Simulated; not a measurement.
# C2BSe at 3 levels of theory: results, times and hardware

C2BSe (SMILES [B]=C=C=[Se]) has 4 atoms, and is taken here as neutral and with spin multiplicity 2. A run at the MP2/def2-TZVPP level (141 basis functions) finished in 50 s, on 1 thread of an Arm Neoverse V1. Every run below took under a minute.

Neighbour distances: C–Se 1.70 Å, C–C 1.28 Å, B–C 1.37 Å. Single points, run with an electronic-structure code. Settings: unrestricted. Each run used 1 thread of an Arm Neoverse V1.
- PBE0 (def2-TZVPD, 168 functions; also forces): 17 s; energy −2502.06580 hartree, dipole 0.95 D
- MP2 (def2-TZVPP, 141 functions; 12 frozen orbitals): 50 s; energy −2500.74756 hartree, correlation energy −0.60534 hartree

No cost ratio is given, since the runs differ in settings. ⟨S²⟩ of the unrestricted determinant reaches 1.34, against 0.75 for a pure spin state.

Another geometry was used too. Neighbour distances: C–Se 1.69 Å, C–C 1.27 Å, B–C 1.37 Å. Single point, computed with an electronic-structure code. Settings: def2-SVP (74 functions); unrestricted; no search from other starts. r²SCAN-D4 took 3.6 s on 1 thread of an Arm Neoverse V1. Result: energy −2502.02138 hartree.

The MP2/def2-TZVPP run was launched with `dft run input.yaml --threads 1 --pin off --max-ram 2610MiB --events-out events.jsonl --progress --plain --runs-dir runs`.

Each time is the wall time of a single run on a host shared with other jobs, which makes it rough. The times of the program are those of a development build of December 2026. Unless noted, its times include a search for a lower state from other starts. Results belong to these settings; their convergence is not shown here.
